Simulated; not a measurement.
C2H8InN at 11 levels of theory: results, times and hardware

C2H8InN has 12 atoms, and is taken here as neutral and with spin multiplicity 1. A run at the CCSD(T)/def2-TZVPP level (255 basis functions) took 1.8 min, on 8 threads of an AMD EPYC 7R43 (Zen 3).

Neighbour distances include: In–N 2.31 Å, In–C 2.59 Å, C–N 1.45 Å, N–H 1.01 Å. No bond of normal length joins C2H7InN and H, which come within 1.32 Å. The geometry comes from a search for a transition state. Single points, computed with an electronic-structure code. Settings: core potential. Each run used 8 threads of an AMD EPYC 7R43 (Zen 3).

Method     Basis                       Energy (hartree)  Correlation energy (hartree)  HOMO–LUMO gap (eV)  Wall time  Notes
BLYP-D4    def2-TZVPP (255 functions)  −325.83675        –                             –                   1.8 s
PBE-D4     def2-TZVPP (255 functions)  −325.75562        –                             –                   1.7 s
B97M-V     def2-TZVPP (255 functions)  −325.91521        –                             –                   4.7 s
r²SCAN-D4  def2-TZVPP (255 functions)  −325.91451        –                             –                   2.8 s
B3LYP-D4   def2-TZVPP (255 functions)  −326.01971        –                             –                   2.0 s
PBE0-D4    def2-TZVPP (255 functions)  −325.76487        –                             3.89                2.0 s
ωB97M-V    def2-TZVPP (255 functions)  −325.78648        –                             –                   4.9 s
B2PLYP     def2-TZVPP (255 functions)  −325.58539        –                             –                   4.2 s      7 frozen orbitals
MP2        def2-QZVPP (493 functions)  −325.16329        −1.11964                      –                   17 s       7 frozen orbitals
RPA@PBE    def2-TZVPP (255 functions)  −325.39012        −1.40512                      –                   5.5 s      7 frozen orbitals
CCSD(T)    def2-TZVPP (255 functions)  −324.98755        −0.95188                      –                   1.8 min    7 frozen orbitals

With matching settings and hardware, B2PLYP/def2-TZVPP took about 2.5 times as long as PBE-D4/def2-TZVPP, RPA@PBE/def2-TZVPP about 3.3 times and CCSD(T)/def2-TZVPP about 64 times. No ratio to PBE-D4/def2-TZVPP is drawn for MP2/def2-QZVPP, since the runs differ in settings.

The CCSD(T)/def2-TZVPP run was launched with:
    dft run in.yaml --threads 8 --pin off --events-out ev --progress --plain --max-ram 19148MiB

Each time is the wall time of a single run on a host shared with other jobs, which makes it rough. The program was a development build of December 2026, and later builds may differ in speed. Unless noted, its times include a search for a lower state from other starts. The results hold for the settings shown, and need not be converged.
